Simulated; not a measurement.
# BSi33NH46: results and run times by method

BSi33NH46 has 81 atoms, and is taken here as neutral and with spin multiplicity 3, which need not be its ground state. A run at the PBE0-D4/def2-TZVP level (1559 basis functions) needed 68 s, on one NVIDIA H100 GPU and 11 threads of an AMD EPYC 7R13 (Zen 3). Every run below took under five minutes.

Neighbour distances include: Si–Si 2.35 to 2.37 Å, Si–N 1.90 Å, B–Si 2.04 to 2.05 Å, B–N 1.63 Å. Single points, run with an electronic-structure code. Settings: def2-TZVP (1559 functions); unrestricted; no search from other starts; density fitting. Hardware for each run: one NVIDIA H100 GPU and 11 threads of an AMD EPYC 7R13 (Zen 3).

| Method | Energy (hartree) | Wall time | Notes |
| --- | --- | --- | --- |
| PBE-D4 | −9656.32762 | 29 s | started from an earlier run |
| PBE0-D4 | −9657.26209 | 68 s |  |

No cost ratio is given, since the runs differ in settings.

The PBE0-D4 run was launched with `dft run in.yaml --threads 11 --pin off --events-out ev --progress --plain --max-ram 174080MiB --backend cuda --devices 0, --max-vram 75GiB`.

Times are wall-clock times, each measured once on a host shared with other jobs, which makes it rough. The program was a development build of December 2026, and later builds may differ in speed. Results belong to these settings; their convergence is not shown here.
